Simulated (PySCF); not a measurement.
# C5H4ClF at 2 levels of theory: results, times and hardware

C5H4ClF (SMILES C=C(Cl)C#CCF) has 11 atoms, and is taken here as neutral and with spin multiplicity 1. An NMR calculation at the PBE0/6-311+G(2d,p) level (221 basis functions) finished in 23 s in PySCF, on 1 thread of an Arm Neoverse V1.

Neighbour distances: C–Cl 1.74 Å, C–F 1.38 Å, C–C 1.20 to 1.45 Å, C–H 1.07 to 1.10 Å. NMR calculations, computed with PySCF 2.14.0 (with in-house routines). Settings: density fitting. Each one ran with 1 thread of an Arm Neoverse V1.

| Method | Basis | Mean C shielding (ppm) | Mean H shielding (ppm) | HOMO–LUMO gap (eV) | Wall time | Notes |
| --- | --- | --- | --- | --- | --- | --- |
| BHandHLYP | 6-31++G** (154 functions) | 101.6 | 26.41 | 7.88 | 12 s | also field gradients |
| PBE0 | 6-311+G(2d,p) (221 functions) | 84.6 | 25.99 | 5.97 | 23 s | continuum solvent, acetonitrile |

No cost ratio is given, since the runs differ in settings.

Times are wall-clock times, each measured once on a shared host, where other jobs can slow it. The results hold for the settings shown, and need not be converged.
